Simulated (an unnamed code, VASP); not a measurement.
# What r²SCAN cost for LiTi2P3

The system is a crystal of composition LiTi2P3. A relaxation of cell and atoms at the r²SCAN+rVV10 level (6 atoms, 12×12×2 k mesh) finished in 11 min in the unnamed code, on 2 threads of an AMD EPYC 7R13 (Zen 3).

Starting cell: 6 atoms, space group P3m1, edges of 3.547, 3.547 and 11.112 Å, angles of 90°, 90° and 120°, 20.18 Å³ per atom. Relaxation of cell and atoms, run with the unnamed code. Settings: plane waves to 500 eV with PAW; a 12×12×2 k mesh; no spin polarisation. r²SCAN+rVV10 took 11 min on 2 threads of an AMD EPYC 7R13 (Zen 3). Result: relaxed volume 16.27 Å³/atom, no gap.

Another cell: 12 atoms, space group P-3m1, edges of 3.472, 6.936 and 10.874 Å, angles of 90°, 61.4° and 120°, 15.74 Å³ per atom. Single point with forces and stress, run with VASP 6.6.1. Settings: plane waves to 750 eV with PAW (Li_sv, P, Ti_sv); a 6×6×2 k mesh; no spin polarisation; PBEsol. Result: no gap, pressure 0.1 GPa, largest force 0.007 eV/Å.

The r²SCAN+rVV10 run was launched with `dft run input.yaml --threads 2 --pin off --max-ram 18432MiB --backend cpu --events-out ev --progress --plain --runs-dir out`.

Times are wall-clock times, each measured once on a host shared with other jobs, which makes it rough. The unnamed code was a development build of December 2026, and later builds may differ in speed. Results belong to these settings; their convergence is not shown here.
